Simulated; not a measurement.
# GeSi2H5: results and run times by method

GeSi2H5 (SMILES [SiH2][GeH]=[SiH2]) has 8 atoms, and is taken here as neutral and with spin multiplicity 2. A run at the r²SCAN-D4/def2-SVP level (93 basis functions) needed 3.3 s, on 2 threads of an Intel Xeon Platinum 8259CL (Cascade Lake).

Neighbour distances: Ge–Si 2.31 to 2.35 Å, Ge–H 1.59 Å, Si–H 1.47 to 1.48 Å. Single points, run with an electronic-structure code. Settings: unrestricted. Hardware for each run: 2 threads of an Intel Xeon Platinum 8259CL (Cascade Lake).

| Method | Basis | Energy (hartree) | Wall time | Notes |
| --- | --- | --- | --- | --- |
| r²SCAN-D4 | def2-SVP (93 functions) | −2658.39252 | 3.3 s | no search from other starts |
| HF | STO-3G (41 functions) | −2625.75231 | 1.2 s |  |

No ratio is drawn from the two times, since the runs differ in settings. ⟨S²⟩ of the unrestricted determinant reaches 1.38, against 0.75 for a pure spin state.

The r²SCAN-D4/def2-SVP run was launched with `dft run input.yaml --threads 2 --pin off --max-ram 4350MiB --events-out events.jsonl --progress --plain --runs-dir runs`.

Each time is the wall time of a single run on a host shared with other jobs, which makes it rough. The times of the program are those of a development build of December 2026. Unless noted, its times include a search for a lower state from other starts. The results hold for the settings shown, and need not be converged.
